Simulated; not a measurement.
# The cost of calculations on InSiAsH5

InSiAsH5 (SMILES [SiH3][As][InH2]) has 8 atoms, and is taken here as neutral and with spin multiplicity 2. A run at the r²SCAN-D4/def2-SVP level (101 basis functions) needed 4.8 s, on 2 threads of an Arm Neoverse V2. Every run below took under ten seconds.

Neighbour distances: In–As 2.60 Å, Si–As 2.33 Å, In–H 1.77 to 1.78 Å, Si–H 1.47 to 1.48 Å. Single points, computed with an electronic-structure code. Settings: unrestricted. Hardware for each run: 2 threads of an Arm Neoverse V2.
- r²SCAN-D4 (def2-SVP, 101 functions; no search from other starts; core potential): 4.8 s; energy −2718.14135 hartree
- HF (STO-3G, 59 functions): 1.1 s; energy −8180.68452 hartree

No cost ratio is given, since the runs differ in settings.

The r²SCAN-D4/def2-SVP run was launched with `dft run input.yaml --threads 2 --pin off --max-ram 4350MiB --events-out events.jsonl --progress --plain --runs-dir runs`.

Each time is the wall time of a single run on a host shared with other jobs, which makes it rough. The times of the program are those of a development build of December 2026. Unless noted, its times include a search for a lower state from other starts. The results hold for the settings shown, and need not be converged.
